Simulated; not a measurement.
Timings for C5H6Cl: r²SCAN and PBE0

C5H6Cl (SMILES Cl[C+]1C=CCC1) has 12 atoms, and is taken here with a charge of +1 and with spin multiplicity 3, which need not be its ground state. A run at the PBE0/def2-SVPD level (175 basis functions) finished in 18 s, on 2 threads of an Intel Xeon at 2.7 GHz. Every run below took under a minute.

Neighbour distances: C–Cl 1.66 Å, C–C 1.38 to 1.53 Å, C–H 1.09 to 1.11 Å. Single point, computed with an electronic-structure code. Settings: def2-SVPD (175 functions); unrestricted. PBE0 took 18 s on 2 threads of an Intel Xeon at 2.7 GHz. Result: energy −653.27928 hartree.

Another geometry was used too. Neighbour distances: C–Cl 1.65 Å, C–C 1.37 to 1.53 Å, C–H 1.08 to 1.09 Å. Single point, computed with an electronic-structure code. Settings: def2-SVP (118 functions); unrestricted; no search from other starts. r²SCAN-D4 took 6.3 s on 2 threads of an Intel Xeon at 2.7 GHz. Result: energy −653.50200 hartree.

The PBE0/def2-SVPD run was launched with:
    dft run input.yaml --threads 2 --pin off --max-ram 4350MiB --events-out events.jsonl --progress --plain --runs-dir runs

Times are wall-clock times, each measured once on a host shared with other jobs, which makes it rough. The program was a development build of December 2026, and later builds may differ in speed. Unless noted, its times include a search for a lower state from other starts. Results belong to these settings; their convergence is not shown here.
